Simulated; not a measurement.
# The cost of calculations on C2HBSi

C2HBSi has 5 atoms, and is taken here as neutral and with spin multiplicity 3, which need not be its ground state. A run at the r²SCAN-D4/def2-SVP level (65 basis functions) finished in 17 s, on 1 thread of an Intel Xeon at 2.5 GHz (Skylake/Cascade Lake).

Neighbour distances: Si–C 1.91 to 2.03 Å, C–C 1.29 Å, C–H 1.07 Å. No bond of normal length joins C2HSi and B, which come within 499.87 Å. Single points, run with an electronic-structure code. Settings: unrestricted. Each run used 1 thread of an Intel Xeon at 2.5 GHz (Skylake/Cascade Lake).
- r²SCAN-D4 (def2-SVP, 65 functions; no search from other starts): 17 s; energy −390.52693 hartree
- HF (STO-3G, 25 functions): 4.5 s; energy −384.94298 hartree

No cost ratio is given, since the runs differ in settings. ⟨S²⟩ of the unrestricted determinant reaches 2.18, against 2.00 for a pure spin state.

The r²SCAN-D4/def2-SVP run was launched with `dft run input.yaml --threads 1 --pin off --max-ram 2610MiB --events-out events.jsonl --progress --plain --runs-dir runs`.

Each time is the wall time of a single run on a shared host, where other jobs can slow it. The times of the program are those of a development build of December 2026. Unless noted, its times include a search for a lower state from other starts. The results hold for the settings shown, and need not be converged.
